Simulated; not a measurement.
# SrCdSe2 at 3 levels of theory: results, times and hardware

The system is a crystal of composition SrCdSe2. A run at the HSE06 level (4 atoms, 4×4×4 k mesh) took 89 s, on 2 threads of an Intel Xeon 6975P-C (Granite Rapids). Every run below took under five minutes.

Cell: 4 atoms, space group P4/mmm, edges of 4.253, 4.253 and 6.013 Å, angles of 90°, 27.19 Å³ per atom. Single points with forces and stress, run with an electronic-structure code. Settings: no spin polarisation.
- PBE (plane waves to 420 eV with PAW; 6×6×4 mesh; also bands on a path and fields on a grid): 4.3 s on 2 threads of an Intel Xeon 6975P-C (Granite Rapids); no gap, pressure 1.0 GPa
- r²SCAN (plane waves to 500 eV with PAW; 4×4×4 mesh): 3.1 s on 4 threads of an Arm Neoverse V2; no gap, pressure 0.0 GPa
- HSE06 (plane waves to 420 eV with PAW; 4×4×4 mesh; also bands on a path): 89 s on 2 threads of an Intel Xeon 6975P-C (Granite Rapids); gap 0.23 eV, pressure −0.1 GPa

No ratio to PBE is drawn for r²SCAN or HSE06, since the runs differ in hardware or settings.

Starting cell: 4 atoms, space group P4/mmm, edges of 4.284, 4.284 and 6.055 Å, angles of 90°, 27.78 Å³ per atom. Relaxation of cell and atoms, run with an electronic-structure code. Further output: fields on a grid. Settings: plane waves to 500 eV with PAW; a 6×6×4 k mesh; no spin polarisation. r²SCAN took 17 s on 2 threads of an Intel Xeon 6975P-C (Granite Rapids). Result: relaxed volume 27.19 Å³/atom, no gap.

The HSE06 run was launched with `dft run input.yaml --threads 2 --pin off --max-ram 2211MiB --backend cpu --events-out ev --progress --plain --runs-dir out`.

Times are wall-clock times, each measured once on a host shared with other jobs, which makes it rough. The times of the program are those of a development build of December 2026. Gaps are read on the k mesh, which can miss the band edges. The results hold for the settings shown, and need not be converged.
